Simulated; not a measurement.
# Timings for C2H3FGe2: HF and r²SCAN

C2H3FGe2 has 8 atoms, and is taken here as neutral and with spin multiplicity 1. A run at the r²SCAN-D4/def2-SVP level (121 basis functions) finished in 7.2 s, on 2 threads of an AMD EPYC (Zen 3). Every run below took under ten seconds.

Neighbour distances include: Ge–F 1.83 Å, Ge–C 2.01 to 2.02 Å, C–C 1.34 Å, Ge–H 1.63 Å. Single points, computed with an electronic-structure code. Hardware for each run: 2 threads of an AMD EPYC (Zen 3).

| Method | Basis | Energy (hartree) | Wall time | Notes |
| --- | --- | --- | --- | --- |
| r²SCAN-D4 | def2-SVP (121 functions) | −4331.04921 | 7.2 s | no search from other starts |
| HF | STO-3G (54 functions) | −4277.95419 | 2.9 s |  |

No ratio is drawn from the two times, since the runs differ in settings. A busy host probably lengthened the run of HF/STO-3G.

The r²SCAN-D4/def2-SVP run was launched with `dft run input.yaml --threads 2 --pin off --max-ram 4350MiB --events-out events.jsonl --progress --plain --runs-dir runs`.

Each time is the wall time of a single run on a host shared with other jobs, which makes it rough. The program was a development build of December 2026, and later builds may differ in speed. Unless noted, its times include a search for a lower state from other starts. Results belong to these settings; their convergence is not shown here.
